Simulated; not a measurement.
# The cost of calculations on CH6BeInN

CH6BeInN has 10 atoms, and is taken here as neutral and with spin multiplicity 1. A run at the r²SCAN-D4/def2-SVP level (93 basis functions) needed 3.3 s, on 2 threads of an Intel Xeon at 2.5 GHz (Skylake/Cascade Lake).

Neighbour distances include: In–N 2.20 Å, Be–In 2.94 Å, C–N 1.45 Å, Be–N 1.73 Å. Single points, computed with an electronic-structure code. Each run used 2 threads of an Intel Xeon at 2.5 GHz (Skylake/Cascade Lake).
- r²SCAN-D4 (def2-SVP, 93 functions; no search from other starts; core potential): 3.3 s; energy −301.26844 hartree
- HF (STO-3G, 48 functions): 1.5 s; energy −5791.96786 hartree

No cost ratio is given, since the runs differ in settings.

The r²SCAN-D4/def2-SVP run was launched with `dft run input.yaml --threads 2 --pin off --max-ram 4350MiB --events-out events.jsonl --progress --plain --runs-dir runs`.

Each time is the wall time of a single run on a host shared with other jobs, which makes it rough. The program was a development build of December 2026, and later builds may differ in speed. Unless noted, its times include a search for a lower state from other starts. Results belong to these settings; their convergence is not shown here.
